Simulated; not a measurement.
# Timings for Ni2Al: PBE, RPA@PBE and more

Ni2Al has 3 atoms, and is taken here with a charge of −1 and with spin multiplicity 3, which need not be its ground state. A run at the RPA@PBE/def2-TZVPD level (139 basis functions) finished in 4.4 s, on 4 threads of an Arm Neoverse V2, building on an earlier run.

Neighbour distances: Ni–Ni 2.24 Å, Ni–Al 2.34 Å. Single points, run with an electronic-structure code. Settings: def2-TZVPD (139 functions); unrestricted; no search from other starts; started from an earlier run. Each one ran with 4 threads of an Arm Neoverse V2.

| Method | Energy (hartree) | Correlation energy (hartree) | Wall time | Notes |
| --- | --- | --- | --- | --- |
| BLYP-D4 | −3259.37307 | – | 5.5 s |  |
| PBE-D4 | −3258.57390 | – | 5.5 s |  |
| B97M-V | −3258.42912 | – | 31 s |  |
| r²SCAN-D4 | −3259.08693 | – | 15 s |  |
| HF | −3255.50093 | – | 12 s |  |
| BHLYP-D4 | −3258.97171 | – | 24 s |  |
| HSE06-D4 | −3258.50371 | – | 8.0 s |  |
| PBE0-D4 | −3258.51721 | – | 11 s |  |
| RPA@PBE | −3257.21070 | −2.04977 | 4.4 s | 15 frozen orbitals |

No ratio to PBE-D4 is drawn for the higher levels, because of a start from an earlier run. The highest filled level lies above zero in at least one run, where the extra charge is then held only by the finite basis. ⟨S²⟩ of the unrestricted determinant reaches 3.29, against 2.00 for a pure spin state.

The RPA@PBE run was launched with `dft run in.yaml --threads 4 --pin off --events-out ev --progress --plain --max-ram 3916MiB`.

Times are wall-clock times, each measured once on a host shared with other jobs, which makes it rough. The program was a development build of December 2026, and later builds may differ in speed. The results hold for the settings shown, and need not be converged.
